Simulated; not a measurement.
What HF and r²SCAN cost for C3H11Si2

C3H11Si2 (SMILES C[SiH+]C(C)[SiH3]) has 16 atoms, and is taken here with a charge of +1 and with spin multiplicity 1. A run at the r²SCAN-D4/def2-SVP level (133 basis functions) finished in 2.5 s, on 2 threads of an Arm Neoverse V2. Every run below took under ten seconds.

Neighbour distances: Si–C 1.87 to 1.98 Å, C–C 1.54 Å, Si–H 1.46 Å, C–H 1.09 to 1.10 Å. Single points, run with an electronic-structure code. Each one ran with 2 threads of an Arm Neoverse V2.

Method     Basis                     Energy (hartree)  Wall time  Notes
r²SCAN-D4  def2-SVP (133 functions)  −699.23361        2.5 s      no search from other starts
HF         STO-3G (44 functions)     −689.67408        0.20 s

No cost ratio is given, since the runs differ in settings.

The r²SCAN-D4/def2-SVP run was launched with:
    dft run input.yaml --threads 2 --pin off --max-ram 4350MiB --events-out events.jsonl --progress --plain --runs-dir runs

Times are wall-clock times, each measured once on a shared host, where other jobs can slow it. The times of the program are those of a development build of December 2026. Unless noted, its times include a search for a lower state from other starts. The results hold for the settings shown, and need not be converged.
